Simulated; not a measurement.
# What PBE and PBE0 cost for Li2Al3

Li2Al3 has 5 atoms, and is taken here as neutral and with spin multiplicity 2. A run at the PBE0-D4/def2-TZVPD level (163 basis functions) needed 18 s, on 4 threads of an Arm Neoverse N1, building on an earlier run. Every run below took under a minute.

Neighbour distances: Al–Al 2.55 Å, Li–Al 2.62 to 3.09 Å, Li–Li 3.17 Å. Single points, run with an electronic-structure code. Settings: def2-TZVPD (163 functions); unrestricted; no search from other starts; started from an earlier run. Hardware for each run: 4 threads of an Arm Neoverse N1.
- PBE-D4: 7.0 s; energy −741.87960 hartree
- r²SCAN-D4: 35 s; energy −742.22032 hartree
- PBE0-D4: 18 s; energy −741.93803 hartree

No ratio to PBE-D4 is drawn for r²SCAN-D4 or PBE0-D4, because of a start from an earlier run. ⟨S²⟩ of the unrestricted determinant reaches 0.91, against 0.75 for a pure spin state.

The PBE0-D4 run was launched with `dft run in.yaml --threads 4 --pin off --events-out ev --progress --plain --max-ram 3916MiB`.

Times are wall-clock times, each measured once on a host shared with other jobs, which makes it rough. The times of the program are those of a development build of December 2026. Results belong to these settings; their convergence is not shown here.
